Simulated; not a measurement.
# What PBE and CCSD(T) cost for CH5AlB

CH5AlB has 8 atoms, and is taken here as neutral and with spin multiplicity 2. A run at the CCSD(T)/def2-TZVPP level (174 basis functions) needed 2.2 min, on 2 threads of an Arm Neoverse N1. Every run below took under five minutes.

Neighbour distances: Al–B 2.10 Å, B–C 1.57 Å, C–H 1.09 to 1.10 Å, B–H 1.24 Å. Single points, computed with an electronic-structure code. Settings: def2-TZVPP (174 functions); unrestricted. Hardware for each run: 2 threads of an Arm Neoverse N1.
- PBE-D4: 5.5 s; energy −308.13586 hartree
- r²SCAN-D4: 13 s; energy −308.29910 hartree
- B3LYP-D4: 7.0 s; energy −308.41273 hartree
- PBE0-D4: 7.5 s; energy −308.17262 hartree
- ωB97M-V: 24 s; energy −308.30300 hartree
- CCSD(T) (7 frozen orbitals): 2.2 min; energy −307.76601 hartree, correlation energy −0.40744 hartree

No ratio to PBE-D4 is drawn for the higher levels, because of different settings or searches for a lower state.

The CCSD(T) run was launched with `dft run in.yaml --threads 2 --pin off --events-out ev --progress --plain --max-ram 4352MiB`.

Each time is the wall time of a single run on a host shared with other jobs, which makes it rough. The program was a development build of December 2026, and later builds may differ in speed. Unless noted, its times include a search for a lower state from other starts. Results belong to these settings; their convergence is not shown here.
